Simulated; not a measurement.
What HF and r²SCAN cost for InSi2HCl2

InSi2HCl2 (SMILES Cl[Si]1=[SiH][In]1[Cl]) has 6 atoms, and is taken here as neutral and with spin multiplicity 1. A run at the r²SCAN-D4/def2-SVP level (103 basis functions) needed 8.7 s, on 1 thread of an AMD EPYC (Zen 3). Every run below took under ten seconds.

Neighbour distances include: In–Cl 2.57 Å, In–Si 2.85 to 3.07 Å, Si–Cl 2.09 Å, Si–Si 2.41 Å. Single points, computed with an electronic-structure code. Each run used 1 thread of an AMD EPYC (Zen 3).

Method     Basis                     Energy (hartree)  HOMO–LUMO gap (eV)  Wall time  Notes
r²SCAN-D4  def2-SVP (103 functions)  −1689.64448       0.95                8.7 s      no search from other starts; core potential
HF         STO-3G (64 functions)     −7163.82723       –                   4.2 s

No ratio is drawn from the two times, since the runs differ in settings.

The r²SCAN-D4/def2-SVP run was launched with:
    dft run input.yaml --threads 1 --pin off --max-ram 2610MiB --events-out events.jsonl --progress --plain --runs-dir runs

Each time is the wall time of a single run on a host shared with other jobs, which makes it rough. The program was a development build of December 2026, and later builds may differ in speed. Unless noted, its times include a search for a lower state from other starts. The results hold for the settings shown, and need not be converged.
